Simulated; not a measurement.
# What PBE and r²SCAN cost for SnGeO3

The system is a crystal of composition SnGeO3. A run at the r²SCAN level (10 atoms, 6×6×4 k mesh) took 60 s, on 1 thread of an Arm Neoverse V2. Every run below took under ten minutes.

Starting cell: 10 atoms, space group C2/m, edges of 4.757, 4.757 and 7.167 Å, angles of 95.1°, 95.1° and 105.9°, 15.43 Å³ per atom. Relaxation of cell and atoms, computed with an electronic-structure code. Settings: plane waves to 420 eV with PAW; a 6×6×4 k mesh; no spin polarisation. PBE took 5.9 min on 1 thread of an Arm Neoverse V2. Result: relaxed volume 15.79 Å³/atom, gap 2.23 eV.

Another cell: 10 atoms, space group C2/m, edges of 4.753, 4.753 and 7.332 Å, angles of 94.7°, 94.7° and 105.8°, 15.79 Å³ per atom. Single point with forces and stress, computed with an electronic-structure code. Settings: plane waves to 500 eV with PAW; a 6×6×4 k mesh; no spin polarisation. r²SCAN took 60 s on 1 thread of an Arm Neoverse V2. Result: gap 2.50 eV, pressure −5.6 GPa, largest force 0.521 eV/Å.

The forces show that the atoms are well away from equilibrium.

The r²SCAN run was launched with `dft run input.yaml --threads 1 --pin off --max-ram 2560MiB --backend cpu --events-out ev --progress --plain --runs-dir out`.

Each time is the wall time of a single run on a shared host, where other jobs can slow it. The times of the program are those of a development build of December 2026. Gaps are read on the k mesh, which can miss the band edges. The results hold for the settings shown, and need not be converged.
